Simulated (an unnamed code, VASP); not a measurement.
# AuAg at 4 levels of theory: results, times and hardware

The system is a crystal of composition AuAg. A run at the HSE06 level (2 atoms, 6×6×4 k mesh) took 11 s in the unnamed code, on one NVIDIA H100 GPU and 2 threads of an AMD EPYC 7R13 (Zen 3).

Cell: 2 atoms, space group P-6m2, edges of 2.935, 2.935 and 4.697 Å, angles of 90°, 90° and 120°, 17.52 Å³ per atom. Single points with forces and stress, computed with the unnamed code. Settings: a 6×6×4 k mesh; no spin polarisation.

| Method | Basis | Gap (eV) | Pressure (GPa) | Wall time | Hardware |
| --- | --- | --- | --- | --- | --- |
| PBE | PAW, 420 eV | none | 3.6 | 0.71 s | 2 threads, Arm Neoverse V2 |
| r²SCAN | PAW, 500 eV | none | 0.4 | 1.9 s | 2 threads, Arm Neoverse V2 |
| HSE06 | PAW, 420 eV | none | 1.8 | 11 s | 1 × NVIDIA H100 + 2 threads, AMD EPYC 7R13 (Zen 3) |
| PBE0 | PAW, 420 eV | none | 1.9 | 46 s | 2 threads, Intel Xeon at 2.5 GHz (Skylake/Cascade Lake) |

No ratio to PBE is drawn for r²SCAN, HSE06 or PBE0, since the runs differ in hardware or settings.

The starting cell is the same as above. Relaxations of cell and atoms, computed with VASP 6.6.1. Settings: no spin polarisation.

| Method | Basis | k mesh | Relaxed volume (Å³/atom) | Gap (eV) | Hardware |
| --- | --- | --- | --- | --- | --- |
| PBE | PAW (Ag, Au), 500 eV | 14×14×8 | 17.92 | none | 1 MPI rank, AMD EPYC 9R45 (Zen 5) |
| r²SCAN | PAW (Ag, Au), 550 eV | 18×18×10 | 17.45 | none | 1 MPI rank, Intel Xeon |

Each step of the r²SCAN (VASP) run was launched with `mpirun -np 1 vasp_std > vasp.out`.

Times are wall-clock times, each measured once on a host shared with other jobs, which makes it rough. Other jobs may have used the GPU too. The times of the unnamed code are those of a development build of December 2026. Results belong to these settings; their convergence is not shown here.
